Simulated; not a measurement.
# The cost of calculations on GeNHO

GeNHO has 4 atoms, and is taken here with a charge of +1 and with spin multiplicity 4, which need not be its ground state. A run at the CCSDT(Q)/cc-pVDZ level (60 basis functions) needed 26 s, on one NVIDIA H100 GPU and 2 threads of an AMD EPYC 7R13 (Zen 3). Every run below took under a minute.

Neighbour distances: Ge–N 1.90 Å, N–O 1.26 Å, N–H 1.03 Å. Single points, run with an electronic-structure code. Settings: cc-pVDZ (60 functions).

| Method | Energy (hartree) | Correlation energy (hartree) | Wall time | Hardware | Notes |
| --- | --- | --- | --- | --- | --- |
| LDA | −2202.96257 | – | 1.3 s | 1 thread, AMD EPYC 7R13 (Zen 3) | unrestricted |
| PBE | −2206.66421 | – | 2.6 s | 1 thread, AMD EPYC 7R13 (Zen 3) | unrestricted |
| r²SCAN | −2207.02907 | – | 7.5 s | 1 thread, AMD EPYC 7R13 (Zen 3) | unrestricted; also forces |
| HF | −2204.84113 | – | 4.1 s | 1 thread, AMD EPYC 7R13 (Zen 3) | unrestricted |
| B3LYP | −2207.14922 | – | 2.4 s | 1 thread, AMD EPYC 7R13 (Zen 3) | unrestricted |
| PBE0 | −2206.70265 | – | 2.8 s | 1 thread, AMD EPYC 7R13 (Zen 3) | unrestricted; also forces |
| ωB97M-V | −2206.95120 | – | 9.0 s | 1 thread, AMD EPYC 7R13 (Zen 3) | unrestricted; also forces |
| B2PLYP | −2206.57375 | – | 4.6 s | 1 thread, AMD EPYC 7R13 (Zen 3) | 16 frozen orbitals; unrestricted |
| RPA@PBE | −2205.39702 | −0.62058 | 4.6 s | 1 thread, AMD EPYC 7R13 (Zen 3) | 16 frozen orbitals; unrestricted |
| CCSD(T) | −2205.23647 | −0.41182 | 31 s | 1 thread, AMD EPYC 7R13 (Zen 3) | 16 frozen orbitals; restricted open-shell; also forces |
| CCSDT(Q) | −2205.24038 | −0.39924 | 26 s | 1 × NVIDIA H100 + 2 threads, AMD EPYC 7R13 (Zen 3) | 16 frozen orbitals; unrestricted |

No ratio to PBE is drawn for the higher levels, because of different hardware or settings or searches for a lower state. The T1 diagnostic reaches 0.054, so coupled cluster is less dependable here than usual.

The CCSDT(Q) run was launched with `dft run in.yaml --threads 2 --pin off --events-out ev --progress --plain --max-ram 24576MiB --backend cuda --devices 0, --max-vram 18GiB`.

Times are wall-clock times, each measured once on a shared host, where other jobs can slow it. Other jobs may have used the GPU too. The times of the program are those of a development build of December 2026. Unless noted, its times include a search for a lower state from other starts. Results belong to these settings; their convergence is not shown here.
